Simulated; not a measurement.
# The cost of calculations on BSi2F2

BSi2F2 (SMILES F[Si]1B=[Si]1F) has 5 atoms, and is taken here as neutral and with spin multiplicity 2. A run at the CCSD(T)/def2-SVP level (78 basis functions) took 37 s, on 1 thread of an AMD EPYC (Zen 3). Every run below took under a minute.

Neighbour distances: Si–Si 2.13 Å, Si–F 1.62 Å, B–Si 1.92 Å. Single points, run with an electronic-structure code. Settings: unrestricted. Each run used 1 thread of an AMD EPYC (Zen 3).
- MP2 (def2-TZVPP, 177 functions; 13 frozen orbitals): 27 s; energy −802.29443 hartree, correlation energy −0.79209 hartree
- CCSD(T) (def2-SVP, 78 functions; 13 frozen orbitals): 37 s; energy −801.65776 hartree, correlation energy −0.65498 hartree

No ratio is drawn from the two times, since the runs differ in settings.

The CCSD(T)/def2-SVP run was launched with `dft run input.yaml --threads 1 --pin off --max-ram 2610MiB --events-out events.jsonl --progress --plain --runs-dir runs`.

Times are wall-clock times, each measured once on a host shared with other jobs, which makes it rough. The times of the program are those of a development build of December 2026. Unless noted, its times include a search for a lower state from other starts. The results hold for the settings shown, and need not be converged.
